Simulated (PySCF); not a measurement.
The cost of calculations on C9H10O

C9H10O (SMILES COC1=CC2C=CC3C1C23) has 20 atoms, and is taken here as neutral and with spin multiplicity 1. An NMR calculation at the CAM-B3LYP/pcSseg-1 level (220 basis functions) took 48 s in PySCF, on 1 thread of an Arm Neoverse V2. Every run below took under a minute.

Neighbour distances: C–O 1.36 to 1.41 Å, C–C 1.33 to 1.56 Å, C–H 1.07 to 1.10 Å. NMR calculations, computed with PySCF 2.14.0 (with in-house routines). Settings: pcSseg-1 (220 functions); density fitting. Each run used 1 thread of an Arm Neoverse V2.

Method     Mean C shielding (ppm)  Mean H shielding (ppm)  HOMO–LUMO gap (eV)  Wall time
BP86       97.2                    27.82                   4.06                54 s
CAM-B3LYP  98.4                    27.95                   8.46                48 s

At the same numerical settings on the same kind of machine, CAM-B3LYP took about 0.89 times as long as BP86. A ratio under one can come from fewer iterations or a quieter host.

Each time is the wall time of a single run on a host shared with other jobs, which makes it rough. Results belong to these settings; their convergence is not shown here.
